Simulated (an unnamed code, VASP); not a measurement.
# Timings for NiCu14: r²SCAN

The system is a slab of composition NiCu14. A relaxation of the atoms at the r²SCAN level (15 atoms, 9×9×1 k mesh) needed 2.7 min in the unnamed code, on 4 threads of an Intel Xeon Platinum 8488C (Sapphire Rapids).

Starting cell: 15 atoms, edges of 4.383, 4.383 and 20.265 Å, angles of 90°, 90° and 120°. Relaxation of the atoms, computed with the unnamed code. Further output: fields on a grid. Settings: plane waves to 500 eV with PAW (an earlier set); a 9×9×1 k mesh; no spin polarisation. r²SCAN took 2.7 min on 4 threads of an Intel Xeon Platinum 8488C (Sapphire Rapids). Result: no gap.

Another structure of this composition, at the start: 15 atoms, edges of 4.445, 4.445 and 20.381 Å, angles of 90°, 90° and 120°. Relaxation of the atoms, run with VASP 6.6.1. Settings: plane waves to 520 eV with PAW (Cu, Ni); a 9×9×1 k mesh; no spin polarisation; PBE. Result: no gap.

The r²SCAN run was launched with `dft run input.yaml --threads 4 --pin off --max-ram 11264MiB --backend cpu --events-out ev --progress --plain --runs-dir out`.

Times are wall-clock times, each measured once on a shared host, where other jobs can slow it. The times of the unnamed code are those of a development build of December 2026. Results belong to these settings; their convergence is not shown here.
